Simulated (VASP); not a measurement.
# Timings for LaRu4Cu3O12: PBE, r²SCAN and more

The system is a crystal of composition LaRu4Cu3O12. A run at the r²SCAN level (20 atoms, 6×6×6 k mesh) needed 65 min in VASP, with 1 MPI rank on an Intel Xeon Platinum 8559C (Emerald Rapids).

Cell: 20 atoms, space group Im-3, edges of 6.535 Å, angles of 109.5°, 10.74 Å³ per atom. Single points with forces, stress and field gradients, computed with VASP 6.6.1. Settings: a 6×6×6 k mesh; no spin polarisation.

| Method | Basis | Gap (eV) | Pressure (GPa) | Largest force (eV/Å) | Wall time | Hardware | Notes |
| --- | --- | --- | --- | --- | --- | --- | --- |
| PBE | PAW (Cu, La, O, Ru_pv), 520 eV | none | −2.1 | 0.092 | 18 min | 1 MPI rank, Intel Xeon Platinum 8375C (Ice Lake) |  |
| PBEsol+U | PAW (Cu, La, O, Ru_pv), 520 eV | none | −10.7 | 0.095 | 18 min | 1 MPI rank, Intel Xeon Platinum 8488C (Sapphire Rapids) | U = 1 eV on La |
| r²SCAN | PAW (Cu, La, O, Ru_pv), 580 eV | none | −7.6 | 0.056 | 65 min | 1 MPI rank, Intel Xeon Platinum 8559C (Emerald Rapids) |  |

No ratio to PBE is drawn for r²SCAN, since the runs differ in hardware and settings. The time of r²SCAN includes a first step with PBE, which took 11 min.

Each step of the r²SCAN run was launched with `mpirun -np 1 vasp_std > vasp.out`.

Times are wall-clock times, each measured once on a host shared with other jobs, which makes it rough. Results belong to these settings; their convergence is not shown here.
